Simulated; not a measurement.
# C2H8Mg2: results and run times by method

C2H8Mg2 has 12 atoms, and is taken here as neutral and with spin multiplicity 1. A run at the CCSD(T)/def2-TZVP level (174 basis functions) needed 75 s, on 4 threads of an Intel Xeon at 2.5 GHz, building on an earlier run. Every run below took under five minutes.

Neighbour distances: Mg–Mg 2.74 Å, Mg–C 2.25 to 2.26 Å, Mg–H 1.70 Å, C–H 1.11 Å. Single points, computed with an electronic-structure code. Settings: def2-TZVP (174 functions); no search from other starts; started from an earlier run. Each run used 4 threads of an Intel Xeon at 2.5 GHz.

| Method | Energy (hartree) | Correlation energy (hartree) | HOMO–LUMO gap (eV) | Wall time | Notes |
| --- | --- | --- | --- | --- | --- |
| PBE-D4 | −480.81193 | – | 4.62 | 3.2 s |  |
| revPBE-D4 | −481.08864 | – | 4.69 | 3.2 s |  |
| r²SCAN-D4 | −481.07968 | – | 5.22 | 5.5 s |  |
| HF | −479.60186 | – | 11.61 | 2.4 s |  |
| HSE06-D4 | −480.85213 | – | 5.70 | 4.2 s |  |
| PBE0-D4 | −480.86969 | – | 6.46 | 4.3 s |  |
| r²SCANh-D4 | −481.07237 | – | 5.86 | 6.5 s |  |
| B2PLYP | −480.95709 | – | – | 7.5 s | 4 frozen orbitals |
| RPA@PBE | −480.86458 | −1.29800 | – | 7.0 s | 4 frozen orbitals |
| CCSD(T) | −480.46025 | −0.85837 | – | 75 s | 4 frozen orbitals |

No ratio to PBE-D4 is drawn for the higher levels, because of a start from an earlier run.

Neighbour distances at the start: Mg–Mg 2.77 Å, Mg–C 2.14 to 2.63 Å, Mg–H 1.65 Å, C–H 1.10 to 1.11 Å. Geometry optimisations, run with an electronic-structure code. Settings: def2-SVP (104 functions); no search from other starts.

| Method | Energy (hartree) | HOMO–LUMO gap (eV) | Dipole (D) | Wall time | Hardware |
| --- | --- | --- | --- | --- | --- |
| r²SCAN-D4 | −480.84306 | 5.20 | 0.25 | 41 s | 2 threads, Intel Xeon Platinum 8259CL (Cascade Lake) |
| PBE0-D4 | −480.63577 | 6.44 | 0.18 | 54 s | 4 threads, Intel Xeon at 2.5 GHz |

No ratio is drawn from the two times, since the runs differ in hardware.

The CCSD(T)/def2-TZVP run was launched with `dft run in.yaml --threads 4 --pin off --events-out ev --progress --plain --max-ram 3916MiB`.

Each time is the wall time of a single run on a shared host, where other jobs can slow it. The program was a development build of December 2026, and later builds may differ in speed. Results belong to these settings; their convergence is not shown here.
